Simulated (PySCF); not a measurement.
# Timings for C6H5F2N: r²SCAN and ωB97X

C6H5F2N has 14 atoms, and is taken here as neutral and with spin multiplicity 1. A run at the ωB97X-D3(BJ)/ma-def2-TZVP level (345 basis functions) needed 76 s in PySCF, on 1 thread of an Arm Neoverse N1. Every run below took under five minutes.

Neighbour distances include: C–F 1.30 to 1.31 Å, C–N 1.32 Å, C–C 1.37 to 1.45 Å, N–H 1.02 Å. Single points, computed with PySCF 2.14.0 (with in-house routines). Settings: density fitting. Each run used 1 thread of an Arm Neoverse N1.

| Method | Basis | Energy (hartree) | HOMO–LUMO gap (eV) | Dipole (D) | Wall time |
| --- | --- | --- | --- | --- | --- |
| r²SCAN-D3(BJ) | 6-311++G(2d,2p) (293 functions) | −485.98885 | 4.03 | 2.54 | 1.7 min |
| ωB97X-D3(BJ) | ma-def2-TZVP (345 functions) | −486.40059 | 8.81 | 2.36 | 76 s |

No cost ratio is given, since the runs differ in settings.

Each time is the wall time of a single run on a host shared with other jobs, which makes it rough. The results hold for the settings shown, and need not be converged.
